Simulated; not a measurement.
# WH2SO2F2: results and run times by method

WH2SO2F2 has 8 atoms, and is taken here as neutral and with spin multiplicity 3, which need not be its ground state. A run at the PBE0/def2-SVPD level (170 basis functions) needed 21 s, on 2 threads of an Arm Neoverse V2.

Neighbour distances include: W–S 2.39 Å, W–F 1.86 to 1.88 Å, W–O 1.68 to 1.86 Å, S–H 1.35 Å. Single point, computed with an electronic-structure code. Settings: def2-SVPD (170 functions); unrestricted; core potential. PBE0 took 21 s on 2 threads of an Arm Neoverse V2. Result: energy −815.86045 hartree.

Another geometry was used too. Neighbour distances include: W–S 2.45 Å, W–F 1.86 to 1.89 Å, W–O 1.67 to 1.84 Å, S–H 1.34 Å. Single point, run with an electronic-structure code. Settings: def2-SVP (116 functions); unrestricted; no search from other starts; core potential. r²SCAN-D4 took 8.1 s on 2 threads of an Arm Neoverse V2. Result: energy −816.20215 hartree.

The PBE0/def2-SVPD run was launched with `dft run input.yaml --threads 2 --pin off --max-ram 5220MiB --events-out events.jsonl --progress --plain --runs-dir runs`.

Times are wall-clock times, each measured once on a host shared with other jobs, which makes it rough. The program was a development build of December 2026, and later builds may differ in speed. Unless noted, its times include a search for a lower state from other starts. The results hold for the settings shown, and need not be converged.
